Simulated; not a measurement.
CH4BNO at 8 levels of theory: results, times and hardware

CH4BNO has 8 atoms, and is taken here with a charge of +1 and with spin multiplicity 2. A run at the RPA@HSE06/6-31++G** level (96 basis functions) finished in 4.7 s, on 2 threads of an Arm Neoverse V1. Every run below took under a minute.

Neighbour distances include: C–O 1.50 Å, B–O 1.35 Å, B–N 1.38 Å, B–C 1.51 Å. Single points, run with an electronic-structure code. Settings: unrestricted. Each one ran with 2 threads of an Arm Neoverse V1.

Method     Basis                       Energy (hartree)  Correlation energy (hartree)  Wall time  Notes
PBE-D4     def2-TZVPP (180 functions)  −194.85794        –                             9.5 s
r²SCAN-D4  def2-TZVPP (180 functions)  −194.98067        –                             25 s
B3LYP-D4   def2-TZVPP (180 functions)  −195.09500        –                             17 s
PBE0-D4    def2-TZVPP (180 functions)  −194.85686        –                             17 s
ωB97M-V    def2-TZVPP (180 functions)  −195.00323        –                             52 s
B2PLYP     def2-TZVPP (180 functions)  −194.92499        –                             19 s       4 frozen orbitals
MP2        def2-TZVPP (180 functions)  −194.62683        −0.66262                      8.5 s      4 frozen orbitals
RPA@HSE06  6-31++G** (96 functions)    −194.68473        −0.83088                      4.7 s      4 frozen orbitals; no search from other starts

No ratio to PBE-D4/def2-TZVPP is drawn for the higher levels, because of different settings or searches for a lower state.

The RPA@HSE06/6-31++G** run was launched with:
    dft run in.yaml --threads 2 --pin off --events-out ev --progress --plain --max-ram 4352MiB

Times are wall-clock times, each measured once on a shared host, where other jobs can slow it. The program was a development build of December 2026, and later builds may differ in speed. Unless noted, its times include a search for a lower state from other starts. Results belong to these settings; their convergence is not shown here.
